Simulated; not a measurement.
# Timings for C4H10GeS: HF and r²SCAN

C4H10GeS (SMILES C[S][GeH]1[CH2]C[CH2]1) has 16 atoms, and is taken here as neutral and with spin multiplicity 1. A run at the r²SCAN-D4/def2-SVP level (156 basis functions) needed 2.3 s, on 4 threads of an Arm Neoverse V1.

Neighbour distances include: Ge–S 2.24 Å, Ge–C 2.00 to 2.01 Å, C–S 1.83 Å, C–C 1.54 Å. Single points, computed with an electronic-structure code. Each one ran with 4 threads of an Arm Neoverse V1.

| Method | Basis | Energy (hartree) | Wall time | Notes |
| --- | --- | --- | --- | --- |
| r²SCAN-D4 | def2-SVP (156 functions) | −2633.00543 | 2.3 s | no search from other starts |
| HF | STO-3G (57 functions) | −2600.41861 | 0.24 s |  |

No ratio is drawn from the two times, since the runs differ in settings.

The r²SCAN-D4/def2-SVP run was launched with `dft run input.yaml --threads 4 --pin off --max-ram 7830MiB --events-out events.jsonl --progress --plain --runs-dir runs`.

Times are wall-clock times, each measured once on a shared host, where other jobs can slow it. The times of the program are those of a development build of December 2026. Unless noted, its times include a search for a lower state from other starts. Results belong to these settings; their convergence is not shown here.
